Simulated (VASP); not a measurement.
How long does HSE06 take for AmF2?

The system is a crystal of composition AmF2. A run at the HSE06 level (3 atoms, 6×6×4 k mesh) took 1.8 h in VASP, with 8 MPI ranks on an Intel Xeon Platinum 8559C (Emerald Rapids).

Cell: 3 atoms, space group P-3m1, edges of 3.996, 3.996 and 6.034 Å, angles of 90°, 90° and 120°, 27.81 Å³ per atom. Single points with forces and stress, computed with VASP 6.6.1.

Method  Basis                k mesh  Gap (eV)  Pressure (GPa)  Largest force (eV/Å)  Net moment (μB)  Wall time  Hardware                                                 Notes
LDA+U   PAW (Am, F), 600 eV  8×8×6   0.36      −4.6            0.490                 7.00             1.8 min    1 MPI rank, Intel Xeon Platinum 8559C (Emerald Rapids)   U = 4 eV on Am; spin-polarised; also populations and fields on a grid
PBE+U   PAW (Am, F), 600 eV  8×8×6   none      −3.0            0.199                 –                2.5 min    1 MPI rank, AMD EPYC 9R14 (Zen 4)                        U = 4 eV on Am; no spin polarisation
HSE06   PAW (Am, F), 640 eV  6×6×4   0.29      −1.5            0.166                 7.00             1.8 h      8 MPI ranks, Intel Xeon Platinum 8559C (Emerald Rapids)  spin-polarised; also populations

No ratio to PBE+U is drawn for HSE06, since the runs differ in hardware and settings. The time of HSE06 includes a first step with PBE, which took 32 s.

Each step of the HSE06 run was launched with:
    mpirun -np 8 vasp_std > vasp.out

Each time is the wall time of a single run on a host shared with other jobs, which makes it rough. Gaps are read on the k mesh, which can miss the band edges. Some runs may not have reached the lowest state. The results hold for the settings shown, and need not be converged.
